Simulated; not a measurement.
# What PBE and CCSD(T) cost for C5H8BClO3

C5H8BClO3 has 18 atoms, and is taken here with a charge of +1 and with spin multiplicity 2. A run at the CCSD(T)/def2-TZVPP level (433 basis functions) finished in 6.6 min, on one NVIDIA H100 GPU and 4 threads of an AMD EPYC 7R13 (Zen 3). Every run below took under ten minutes.

Neighbour distances include: B–Cl 1.85 Å, C–O 1.28 Å, B–O 1.39 to 1.52 Å, C–C 1.39 to 1.48 Å. Single points, computed with an electronic-structure code. Settings: unrestricted. Hardware for each run: one NVIDIA H100 GPU and 4 threads of an AMD EPYC 7R13 (Zen 3).

| Method | Basis | Energy (hartree) | Correlation energy (hartree) | Wall time | Notes |
| --- | --- | --- | --- | --- | --- |
| PBE-D4 | def2-TZVPP (433 functions) | −905.38594 | – | 24 s |  |
| r²SCAN-D4 | def2-TZVPP (433 functions) | −905.82448 | – | 25 s |  |
| B3LYP-D4 | def2-TZVPP (433 functions) | −906.12543 | – | 45 s |  |
| PBE0-D4 | def2-TZVPP (433 functions) | −905.43235 | – | 23 s |  |
| ωB97M-V | def2-TZVPP (433 functions) | −905.89565 | – | 22 s |  |
| B2PLYP | def2-TZVPP (433 functions) | −905.59843 | – | 18 s | 14 frozen orbitals |
| MP2 | def2-QZVPP (823 functions) | −904.72469 | −1.88315 | 30 s | 14 frozen orbitals |
| CCSD(T) | def2-TZVPP (433 functions) | −904.70307 | −1.89383 | 6.6 min | 14 frozen orbitals |

No ratio to PBE-D4/def2-TZVPP is drawn for the higher levels, because of different settings or searches for a lower state.

The CCSD(T)/def2-TZVPP run was launched with `dft run in.yaml --threads 4 --pin off --events-out ev --progress --plain --max-ram 66560MiB --backend cuda --devices 0, --max-vram 37GiB`.

Each time is the wall time of a single run on a host shared with other jobs, which makes it rough. Other jobs may have used the GPU too. The program was a development build of December 2026, and later builds may differ in speed. Unless noted, its times include a search for a lower state from other starts. Results belong to these settings; their convergence is not shown here.
